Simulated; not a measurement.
# What PBE and CCSD(T) cost for C5H9B

C5H9B (SMILES C=CCC1BC1) has 15 atoms, and is taken here as neutral and with spin multiplicity 1. A run at the CCSD(T)/def2-TZVPP level (312 basis functions) took 21 min, on 4 threads of an Arm Neoverse V2.

Neighbour distances: C–C 1.33 to 1.54 Å, B–C 1.53 Å, C–H 1.08 to 1.10 Å, B–H 1.18 Å. Single points, run with an electronic-structure code. Each run used 4 threads of an Arm Neoverse V2.

| Method | Basis | Energy (hartree) | Correlation energy (hartree) | HOMO–LUMO gap (eV) | Dipole (D) | Wall time | Notes |
| --- | --- | --- | --- | --- | --- | --- | --- |
| PBE-D4 | def2-TZVPP (312 functions) | −220.47879 | – | 3.59 | 0.54 | 4.1 s | also forces |
| r²SCAN-D4 | def2-TZVPP (312 functions) | −220.64723 | – | 4.20 | 0.51 | 7.5 s | also forces |
| B3LYP-D4 | def2-TZVPP (312 functions) | −220.81889 | – | 5.45 | 0.45 | 8.0 s | also forces |
| PBE0-D4 | def2-TZVPP (312 functions) | −220.51591 | – | 5.87 | – | 4.3 s |  |
| ωB97X-V | def2-TZVPP (312 functions) | −220.72773 | – | 10.49 | – | 11 s |  |
| B2PLYP | def2-TZVPP (312 functions) | −220.57192 | – | – | – | 9.5 s | 6 frozen orbitals |
| MP2 | def2-QZVPP (612 functions) | −220.24763 | −0.98305 | – | – | 51 s | 6 frozen orbitals |
| CCSD(T) | def2-TZVPP (312 functions) | −220.27655 | −1.02186 | – | – | 21 min | 6 frozen orbitals |

With matching settings and hardware, r²SCAN-D4/def2-TZVPP took about 1.8 times as long as PBE-D4/def2-TZVPP, and B3LYP-D4/def2-TZVPP about 2.0 times. No ratio to PBE-D4/def2-TZVPP is drawn for the other higher levels, since the runs differ in settings.

The CCSD(T)/def2-TZVPP run was launched with `dft run in.yaml --threads 4 --pin off --events-out ev --progress --plain --max-ram 10444MiB`.

Times are wall-clock times, each measured once on a shared host, where other jobs can slow it. The program was a development build of December 2026, and later builds may differ in speed. Unless noted, its times include a search for a lower state from other starts. The results hold for the settings shown, and need not be converged.
